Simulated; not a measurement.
# Timings for Ca2SnS4: PBE and r²SCAN

The system is a crystal of composition Ca2SnS4. A run at the r²SCAN level (14 atoms, 3×5×5 k mesh) finished in 2.5 min, on 1 thread of an Arm Neoverse V1.

Cell: 14 atoms, space group Ama2, edges of 9.737, 6.185 and 6.185 Å, angles of 110.6°, 90° and 90°, 24.90 Å³ per atom. Single points with forces, stress, populations and field gradients, computed with an electronic-structure code. Settings: a 3×5×5 k mesh; no spin polarisation. Each run used 1 thread of an Arm Neoverse V1.

| Method | Basis | Gap (eV) | Pressure (GPa) | Largest force (eV/Å) | Wall time | Notes |
| --- | --- | --- | --- | --- | --- | --- |
| PBE | PAW, 420 eV | 2.43 | 0.2 | 0.091 | 77 s | also fields on a grid |
| r²SCAN | PAW, 500 eV | 2.90 | −0.9 | 0.238 | 2.5 min |  |

No ratio is drawn from the two times, since the runs differ in settings.

The r²SCAN run was launched with `dft run input.yaml --threads 1 --pin off --max-ram 2560MiB --backend cpu --events-out ev --progress --plain --runs-dir out`.

Each time is the wall time of a single run on a host shared with other jobs, which makes it rough. The times of the program are those of a development build of December 2026. Gaps are read on the k mesh, which can miss the band edges. The results hold for the settings shown, and need not be converged.
